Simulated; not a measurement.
# How long does CCSD(T) take for CuF?

CuF has 2 atoms, and is taken here with a charge of +1 and with spin multiplicity 4, which need not be its ground state. A run at the CCSD(T)/def2-QZVPP level (157 basis functions) took 29 s, on one NVIDIA H100 GPU and 2 threads of an AMD EPYC 7R13 (Zen 3).

Neighbour distances: Cu–F 1.69 Å. Single points, computed with an electronic-structure code. Settings: unrestricted.

| Method | Basis | Energy (hartree) | Correlation energy (hartree) | Wall time | Hardware | Notes |
| --- | --- | --- | --- | --- | --- | --- |
| BLYP | def2-SVP (45 functions) | −1739.56746 | – | 11 s | 1 thread, Arm Neoverse V2 |  |
| PBE | def2-SVP (45 functions) | −1739.13633 | – | 11 s | 1 thread, Arm Neoverse V2 |  |
| r²SCAN | def2-SVP (45 functions) | −1739.42832 | – | 24 s | 1 thread, Arm Neoverse V2 |  |
| HF | def2-SVP (45 functions) | −1737.63985 | – | 2.9 s | 1 thread, Arm Neoverse V2 |  |
| B3LYP | def2-SVP (45 functions) | −1739.51754 | – | 5.0 s | 1 thread, Arm Neoverse V2 |  |
| PBE0 | def2-SVP (45 functions) | −1739.13806 | – | 3.9 s | 1 thread, Arm Neoverse V2 |  |
| ωB97M-V | def2-SVP (45 functions) | −1739.35325 | – | 16 s | 1 thread, Arm Neoverse V2 |  |
| B2PLYP | def2-SVP (45 functions) | −1739.06194 | – | 8.0 s | 1 thread, Arm Neoverse V2 | 10 frozen orbitals |
| MP2 | def2-SVP (45 functions) | −1738.05031 | −0.41046 | 4.5 s | 1 thread, Arm Neoverse V2 | no frozen orbitals |
| RPA@PBE | def2-SVP (45 functions) | −1738.15079 | −0.68080 | 14 s | 1 thread, Arm Neoverse V2 | 10 frozen orbitals |
| BCCD | def2-SVP (45 functions) | −1737.97737 | −0.33751 | 18 s | 1 thread, Arm Neoverse V2 | 10 frozen orbitals |
| CCSD(T) | def2-SVP (45 functions) | −1737.98972 | −0.34986 | 18 s | 1 thread, Arm Neoverse V2 | 10 frozen orbitals |
| CCSD(T) | def2-QZVPP (157 functions) | −1738.67523 | −0.61661 | 29 s | 1 × NVIDIA H100 + 2 threads, AMD EPYC 7R13 (Zen 3) | 10 frozen orbitals |
| CCSDT(Q) | def2-SVP (45 functions) | −1737.99193 | −0.35206 | 81 s | 1 thread, Arm Neoverse V2 | 10 frozen orbitals |

No ratio to PBE/def2-SVP is drawn for the higher levels, because of different hardware or settings or searches for a lower state. CCSDT(Q)/def2-SVP lies 2.21 millihartree below CCSD(T)/def2-SVP.

The CCSD(T)/def2-QZVPP run was launched with `dft run in.yaml --threads 2 --pin off --events-out ev --progress --plain --max-ram 16896MiB --backend cuda --devices 0, --max-vram 18GiB`.

Each time is the wall time of a single run on a host shared with other jobs, which makes it rough. Other jobs may have used the GPU too. The program was a development build of December 2026, and later builds may differ in speed. Unless noted, its times include a search for a lower state from other starts. The results hold for the settings shown, and need not be converged.
